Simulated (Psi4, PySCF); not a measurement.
What HF cost for CH5AlF

CH5AlF (SMILES [CH3][AlH2-][F]) has 8 atoms, and is taken here with a charge of −1 and with spin multiplicity 1.

Neighbour distances: Al–F 1.70 Å, Al–C 2.05 Å, Al–H 1.61 Å, C–H 1.10 Å. Single points, computed with Psi4 1.11. Hardware for each run: 1 thread of an Intel Xeon Platinum 8488C (Sapphire Rapids).

Method  Basis                      Energy (hartree)  HOMO–LUMO gap (eV)  Wall time  Notes
HF      3-21G (41 functions)       −380.13789        14.67               2.0 s      also forces
B3LYP   6-31G* (59 functions)      −383.49846        7.58                9.9 s      Cartesian functions
HSE06   6-311+G** (104 functions)  −383.31439        5.45                50 s       also forces

No ratio to HF/3-21G is drawn for B3LYP/6-31G* or HSE06/6-311+G**, since the runs differ in settings.

The geometry is the same as above. Single point, run with PySCF 2.14.0. Settings: cc-pVDZ-F12 (144 functions), MP2 on 1 thread of an AMD EPYC (Zen 3). Result: energy −382.97081 hartree, correlation energy −0.66953 hartree.

The MP2/cc-pVDZ-F12 run was launched with:
    OMP_NUM_THREADS=1 python run.py

Times are wall-clock times, each measured once on a host shared with other jobs, which makes it rough. Results belong to these settings; their convergence is not shown here.
